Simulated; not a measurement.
# What PBE and PBE0 cost for C4H9AsCuN

C4H9AsCuN has 16 atoms, and is taken here with a charge of −1 and with spin multiplicity 2. A run at the PBE0-D4/def2-TZVPD level (368 basis functions) needed 12 s, on one NVIDIA H100 GPU and 2 threads of an AMD EPYC 7R13 (Zen 3).

Neighbour distances include: Cu–As 2.28 Å, C–As 1.95 Å, Cu–C 1.85 Å, C–N 1.17 Å. Single points, computed with an electronic-structure code. Settings: def2-TZVPD (368 functions); unrestricted; no search from other starts. Each one ran with one NVIDIA H100 GPU and 2 threads of an AMD EPYC 7R13 (Zen 3).
- PBE-D4 (started from an earlier run): 9.0 s; energy −4088.27046 hartree
- LC-ωPBE (started from an earlier run): 8.5 s; energy −4088.45065 hartree
- PBE0-D4: 12 s; energy −4088.34201 hartree

No ratio to PBE-D4 is drawn for LC-ωPBE or PBE0-D4, because of different settings or a start from an earlier run. The highest filled level lies above zero in at least one run, where the extra charge is then held only by the finite basis.

The PBE0-D4 run was launched with `dft run in.yaml --threads 2 --pin off --events-out ev --progress --plain --max-ram 22528MiB --backend cuda --devices 0, --max-vram 18GiB`.

Each time is the wall time of a single run on a shared host, where other jobs can slow it. Other jobs may have used the GPU too. The program was a development build of December 2026, and later builds may differ in speed. Results belong to these settings; their convergence is not shown here.
